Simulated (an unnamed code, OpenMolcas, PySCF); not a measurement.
# C2H3O2: results and run times by method

C2H3O2 (SMILES [CH2]C(=O)O) has 7 atoms, and is taken here as neutral and with spin multiplicity 2. A run at the MP2/def2-TZVP level (142 basis functions) finished in the unnamed code, on 1 thread of an Arm Neoverse V1.

Neighbour distances: C–O 1.21 to 1.35 Å, C–C 1.44 Å, O–H 0.97 Å, C–H 1.08 Å. Single points, computed with OpenMolcas 26.06. Hardware for each run: 1 thread of an Intel Xeon Platinum 8488C (Sapphire Rapids).

| Method | Basis | Energy (hartree) | Dipole (D) | Wall time | Notes |
| --- | --- | --- | --- | --- | --- |
| BP86 | def2-SVP (71 functions) | −228.25473 | 1.53 | 38 s | unrestricted; also forces |
| PBE | 6-31G** (71 functions) | −228.16449 | 1.51 | 35 s | unrestricted; also forces |
| HF | def2-SVP (71 functions) | −227.01314 | 1.70 | 6.0 s | unrestricted; also forces |
| B3LYP | 6-31G* (66 functions) | −228.41619 | 1.57 | 34 s | unrestricted; Cartesian functions; also forces |
| PBE0 | def2-SVP (71 functions) | −228.00309 | 1.61 | 33 s | unrestricted; also forces |
| CCSD(T) | 6-31G (42 functions) | −227.50425 | – | 6.6 s | 4 frozen orbitals; restricted open-shell |

At the same numerical settings on the same kind of machine, PBE0/def2-SVP took about 0.87 times as long as BP86/def2-SVP. A ratio under one can come from fewer iterations or a quieter host. No ratio to BP86/def2-SVP is drawn for B3LYP/6-31G* or CCSD(T)/6-31G, since the runs differ in settings.

Another geometry was used too. Neighbour distances: C–O 1.22 to 1.36 Å, C–C 1.45 Å, O–H 0.97 Å, C–H 1.09 Å. Single points, run with the unnamed code. Settings: def2-TZVP (142 functions); unrestricted. Hardware for each run: 1 thread of an Arm Neoverse V1.

| Method | Energy (hartree) | Correlation energy (hartree) | Notes |
| --- | --- | --- | --- |
| PBE | −228.26639 | – |  |
| HF | −227.28261 | – |  |
| B3LYP | −228.52337 | – |  |
| MP2 | −228.03093 | −0.74832 | 4 frozen orbitals |

No ratio to PBE is drawn for B3LYP or MP2, because of searches for a lower state.

Another geometry was used too. Neighbour distances: C–O 1.21 to 1.35 Å, C–C 1.45 Å, O–H 0.97 Å, C–H 1.09 Å. Single points, computed with PySCF 2.14.0 (with in-house routines). Settings: def2-TZVP (142 functions); unrestricted; density fitting. Each one ran with 1 thread of an Arm Neoverse V1.

| Method | Energy (hartree) | Dipole (D) |
| --- | --- | --- |
| OPBE | −228.41069 | 1.66 |
| TPSS-D3(BJ) | −228.55484 | 1.69 |
| PBE0-D3(BJ) | −228.27086 | 1.75 |

The MP2/def2-TZVP run was launched with `dft run input.yaml --threads 1 --pin off --max-ram 3480MiB --events-out events.jsonl --progress --plain --runs-dir runs`.

Times are wall-clock times, each measured once on a shared host, where other jobs can slow it. The unnamed code was a development build of December 2026. The results hold for the settings shown, and need not be converged.
